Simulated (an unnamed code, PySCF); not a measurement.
# The cost of calculations on C3H7FSi

C3H7FSi (SMILES F[SiH]1CCC1) has 12 atoms, and is taken here as neutral and with spin multiplicity 1. A run at the CCSD(T)/def2-SVP level (109 basis functions) finished in 11 s in the unnamed code, on 2 threads of an Arm Neoverse V1.

Neighbour distances include: Si–F 1.63 Å, Si–C 1.88 Å, C–C 1.56 Å, Si–H 1.49 Å. Single points, run with the unnamed code. Hardware for each run: 2 threads of an Arm Neoverse V1.
- MP2 (def2-TZVPP, 264 functions; 9 frozen orbitals): 6.9 s; energy −507.08634 hartree, correlation energy −0.88508 hartree
- CCSD(T) (def2-SVP, 109 functions; 9 frozen orbitals): 11 s; energy −506.60937 hartree, correlation energy −0.77331 hartree

No cost ratio is given, since the runs differ in settings.

Another geometry was used too. Neighbour distances include: Si–F 1.62 Å, Si–C 1.90 Å, C–C 1.55 Å, Si–H 1.45 Å. TDDFT calculation with polarisability, computed with PySCF 2.14.0 (with in-house routines). Settings: def2-SVPD (163 functions); density fitting; PBE0 (6 singlets and 2 triplets). Result: lowest singlet excitation 6.98 eV, HOMO–LUMO gap 8.44 eV.

Neighbour distances include: Si–F 1.62 Å, Si–C 1.90 Å, C–C 1.55 Å, Si–H 1.45 Å. Single point, computed with the unnamed code. Settings: def2-SVP (109 functions); no search from other starts. r²SCAN-D4 took 2.2 s on 2 threads of an Arm Neoverse V1. Result: energy −507.50711 hartree.

The CCSD(T)/def2-SVP run was launched with `dft run input.yaml --threads 2 --pin off --max-ram 4350MiB --events-out events.jsonl --progress --plain --runs-dir runs`.

Each time is the wall time of a single run on a host shared with other jobs, which makes it rough. The times of the unnamed code are those of a development build of December 2026. Unless noted, its times include a search for a lower state from other starts. Results belong to these settings; their convergence is not shown here.
